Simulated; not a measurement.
# BSiNH7O2Cl: results and run times by method

BSiNH7O2Cl has 13 atoms, and is taken here as neutral and with spin multiplicity 1. A geometry optimisation at the PBE0-D4/def2-SVP level (127 basis functions) finished in 35 s, on 4 threads of an Arm Neoverse V1. Every run below took under a minute.

Neighbour distances at the start include: B–Cl 1.84 Å, Si–O 1.67 Å, B–O 1.35 Å, B–N 1.40 Å. No bond of normal length joins BNH3OCl and SiH4O, which come within 2.57 Å. Geometry optimisation, run with an electronic-structure code. Settings: def2-SVP (127 functions). PBE0-D4 took 35 s on 4 threads of an Arm Neoverse V1. Result: energy −983.19337 hartree, dipole 1.88 D.

Neighbour distances at the start include: B–Cl 1.79 Å, Si–O 1.69 Å, B–O 1.36 Å, B–N 1.49 Å. No bond of normal length joins BNH3OCl and SiH4O, which come within 2.25 Å. Geometry optimisation, run with an electronic-structure code. Settings: def2-SVP (127 functions). PBE took 28 s on 4 threads of an Intel Xeon 6975P-C (Granite Rapids). Result: energy −983.10269 hartree, dipole 2.98 D.

The PBE0-D4 run was launched with `dft run input.yaml --threads 4 --pin off --max-ram 5120MiB --backend cpu --events-out ev --progress --plain --runs-dir out`.

Times are wall-clock times, each measured once on a host shared with other jobs, which makes it rough. The program was a development build of December 2026, and later builds may differ in speed. Unless noted, its times include a search for a lower state from other starts. Results belong to these settings; their convergence is not shown here.
